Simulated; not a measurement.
# The cost of calculations on C5H11FS

C5H11FS (SMILES CC(F)CC(C)S) has 18 atoms, and is taken here as neutral and with spin multiplicity 1. A run at the CCSD(T)/def2-SVP level (157 basis functions) needed 57 s, on 4 threads of an Arm Neoverse V1. Every run below took under a minute.

Neighbour distances include: C–S 1.85 Å, C–F 1.40 Å, C–C 1.52 to 1.53 Å, S–H 1.36 Å. Single points, run with an electronic-structure code. Each run used 4 threads of an Arm Neoverse V1.
- MP2 (def2-TZVPP, 382 functions; 11 frozen orbitals): 14 s; energy −694.14885 hartree, correlation energy −1.30158 hartree
- CCSD(T) (def2-SVP, 157 functions; 11 frozen orbitals): 57 s; energy −693.52065 hartree, correlation energy −1.14849 hartree

No ratio is drawn from the two times, since the runs differ in settings.

Another geometry was used too. Neighbour distances include: C–S 1.84 Å, C–F 1.39 Å, C–C 1.52 to 1.53 Å, S–H 1.33 Å. Single point, run with an electronic-structure code. Settings: def2-SVP (157 functions); no search from other starts. r²SCAN-D4 took 2.6 s on 4 threads of an Arm Neoverse V1. Result: energy −694.65663 hartree.

The CCSD(T)/def2-SVP run was launched with `dft run input.yaml --threads 4 --pin off --max-ram 7830MiB --events-out events.jsonl --progress --plain --runs-dir runs`.

Times are wall-clock times, each measured once on a shared host, where other jobs can slow it. The times of the program are those of a development build of December 2026. Unless noted, its times include a search for a lower state from other starts. The results hold for the settings shown, and need not be converged.
